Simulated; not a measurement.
# How long does r²SCAN take for InAl7?

The system is a crystal of composition InAl7. A relaxation of cell and atoms at the r²SCAN level (8 atoms, 8×8×8 k mesh) took 99 s, on 1 thread of an Intel Xeon at 2.5 GHz (Skylake/Cascade Lake). Every run below took under five minutes.

Starting cell: 8 atoms, space group Fm-3m, edges of 5.775 Å, angles of 60°, 17.03 Å³ per atom. Relaxation of cell and atoms, computed with an electronic-structure code. Settings: plane waves to 500 eV with PAW; an 8×8×8 k mesh; no spin polarisation. r²SCAN took 99 s on 1 thread of an Intel Xeon at 2.5 GHz (Skylake/Cascade Lake). Result: relaxed volume 17.16 Å³/atom, no gap.

Starting cell: 8 atoms, space group Fm-3m, edges of 5.796 Å, angles of 60°, 17.21 Å³ per atom. Relaxation of cell and atoms, computed with an electronic-structure code. Settings: plane waves to 420 eV with PAW; an 8×8×8 k mesh; no spin polarisation. PBEsol took 36 s on 1 thread of an Intel Xeon Platinum 8259CL (Cascade Lake). Result: relaxed volume 17.38 Å³/atom, no gap.

The r²SCAN run was launched with `dft run input.yaml --threads 1 --pin off --max-ram 2560MiB --backend cpu --events-out ev --progress --plain --runs-dir out`.

Each time is the wall time of a single run on a host shared with other jobs, which makes it rough. The times of the program are those of a development build of December 2026. Results belong to these settings; their convergence is not shown here.
